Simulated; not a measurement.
# The cost of calculations on C5B

C5B has 6 atoms, and is taken here with a charge of −1 and with spin multiplicity 3, which need not be its ground state. A run at the PBE0-D4/def2-TZVPD level (222 basis functions) took 4.3 s, on 4 threads of an Intel Xeon Platinum 8488C (Sapphire Rapids). Every run below took under ten seconds.

Neighbour distances: C–C 1.30 to 1.39 Å, B–C 1.49 to 1.83 Å. Single points, run with an electronic-structure code. Settings: def2-TZVPD (222 functions); unrestricted; no search from other starts. Each run used 4 threads of an Intel Xeon Platinum 8488C (Sapphire Rapids).
- LDA (started from an earlier run): 1.1 s; energy −213.16839 hartree
- PBE-D4 (started from an earlier run): 2.1 s; energy −214.91695 hartree
- PBE0-D4: 4.3 s; energy −214.91599 hartree

No ratio to PBE-D4 is drawn for PBE0-D4, since the runs differ in settings. The highest filled level lies above zero in at least one run, where the extra charge is then held only by the finite basis.

The PBE0-D4 run was launched with `dft run in.yaml --threads 4 --pin off --events-out ev --progress --plain --max-ram 4787MiB`.

Times are wall-clock times, each measured once on a host shared with other jobs, which makes it rough. The program was a development build of December 2026, and later builds may differ in speed. The results hold for the settings shown, and need not be converged.
